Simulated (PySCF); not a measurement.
# C8H15PS: results and run times by method

C8H15PS (SMILES C=CP1(=CC)CCSCC1) has 25 atoms, and is taken here as neutral and with spin multiplicity 1. An NMR calculation at the PBE0/pcSseg-1 level (259 basis functions) needed 2.0 min in PySCF, on 1 thread of an Arm Neoverse N1. Every run below took under five minutes.

Neighbour distances: C–S 1.82 Å, C–P 1.68 to 1.83 Å, C–C 1.34 to 1.52 Å, C–H 1.09 to 1.11 Å. NMR calculations, run with PySCF 2.14.0 (with in-house routines). Settings: pcSseg-1 (259 functions); density fitting. Each one ran with 1 thread of an Arm Neoverse N1.
- PBE0 (continuum solvent, methanol): 2.0 min; mean C shielding 136.2 ppm, mean H shielding 28.45 ppm, HOMO–LUMO gap 4.38 eV
- mPW1PW91: 1.9 min; mean C shielding 135.1 ppm, mean H shielding 28.64 ppm, HOMO–LUMO gap 4.18 eV

No cost ratio is given, since the runs differ in settings.

Each time is the wall time of a single run on a host shared with other jobs, which makes it rough. The results hold for the settings shown, and need not be converged.
